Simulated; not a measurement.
# CH4AlNO at 3 levels of theory: results, times and hardware

CH4AlNO (SMILES N=C[O][AlH2]) has 8 atoms, and is taken here as neutral and with spin multiplicity 3, which need not be its ground state. A run at the PBE0-D4/def2-TZVP level (154 basis functions) took 14 s, on 2 threads of an Arm Neoverse V1.

Neighbour distances include: Al–O 1.71 Å, C–O 1.34 Å, C–N 1.26 Å, Al–H 1.57 to 1.58 Å. Single points, run with an electronic-structure code. Settings: unrestricted. Each one ran with 2 threads of an Arm Neoverse V1.

| Method | Basis | Energy (hartree) | Dipole (D) | Wall time | Notes |
| --- | --- | --- | --- | --- | --- |
| BLYP-D3(BJ) | cc-pVTZ-DK (180 functions) | −413.34971 | 1.16 | 16 s | also forces |
| HSE06-D3(BJ) | def2-SVPD (119 functions) | −412.23761 | 0.45 | 13 s | no search from other starts; also forces |
| PBE0-D4 | def2-TZVP (154 functions) | −412.52196 | – | 14 s |  |

No ratio to BLYP-D3(BJ)/cc-pVTZ-DK is drawn for HSE06-D3(BJ)/def2-SVPD or PBE0-D4/def2-TZVP, since the runs differ in settings.

The PBE0-D4/def2-TZVP run was launched with `dft run in.yaml --threads 2 --pin off --events-out ev --progress --plain --max-ram 4352MiB`.

Times are wall-clock times, each measured once on a host shared with other jobs, which makes it rough. The program was a development build of December 2026, and later builds may differ in speed. Unless noted, its times include a search for a lower state from other starts. Results belong to these settings; their convergence is not shown here.
